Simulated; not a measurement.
# How long does r²SCAN take for C2H8AlSi?

C2H8AlSi (SMILES C[CH2][Al+][SiH3]) has 12 atoms, and is taken here with a charge of +1 and with spin multiplicity 1. A run at the r²SCAN-D4/def2-SVP level (104 basis functions) finished in 1.9 s, on 2 threads of an Arm Neoverse V1. Every run below took under ten seconds.

Neighbour distances include: Al–Si 2.44 Å, Al–C 1.98 Å, C–C 1.56 Å, Si–H 1.48 Å. Single points, run with an electronic-structure code. Each one ran with 2 threads of an Arm Neoverse V1.

| Method | Basis | Energy (hartree) | Wall time | Notes |
| --- | --- | --- | --- | --- |
| r²SCAN-D4 | def2-SVP (104 functions) | −612.32787 | 1.9 s | no search from other starts |
| HF | STO-3G (36 functions) | −603.96265 | 0.14 s |  |

No ratio is drawn from the two times, since the runs differ in settings.

The r²SCAN-D4/def2-SVP run was launched with `dft run input.yaml --threads 2 --pin off --max-ram 4350MiB --events-out events.jsonl --progress --plain --runs-dir runs`.

Each time is the wall time of a single run on a host shared with other jobs, which makes it rough. The program was a development build of December 2026, and later builds may differ in speed. Unless noted, its times include a search for a lower state from other starts. Results belong to these settings; their convergence is not shown here.
